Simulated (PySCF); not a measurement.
# Timings for C7H7F: KT3, PBE0 and more

C7H7F (SMILES Cc1cccc(F)c1) has 15 atoms, and is taken here as neutral and with spin multiplicity 1. An NMR calculation at the PBE0/pcSseg-2 level (386 basis functions) needed 46 s in PySCF, on 2 threads of an Intel Xeon 6975P-C (Granite Rapids).

Neighbour distances: C–F 1.34 Å, C–C 1.38 to 1.50 Å, C–H 1.08 to 1.09 Å. NMR calculations, computed with PySCF 2.14.0 (with in-house routines). Settings: pcSseg-2 (386 functions); density fitting. Each one ran with 2 threads of an Intel Xeon 6975P-C (Granite Rapids).
- KT3: 48 s; mean C shielding 68.6 ppm, mean H shielding 26.60 ppm, HOMO–LUMO gap 4.78 eV
- B97-2: 33 s; mean C shielding 63.4 ppm, mean H shielding 26.47 ppm, HOMO–LUMO gap 6.37 eV
- PBE0 (also field gradients): 46 s; mean C shielding 61.7 ppm, mean H shielding 26.32 ppm, HOMO–LUMO gap 6.64 eV
- ωB97X-D: 45 s; mean C shielding 60.5 ppm, mean H shielding 26.43 ppm, HOMO–LUMO gap 10.14 eV

At the same numerical settings on the same kind of machine, ωB97X-D took about as long as KT3. No ratio to KT3 is drawn for PBE0, since the runs differ in settings.

Each time is the wall time of a single run on a host shared with other jobs, which makes it rough. Results belong to these settings; their convergence is not shown here.
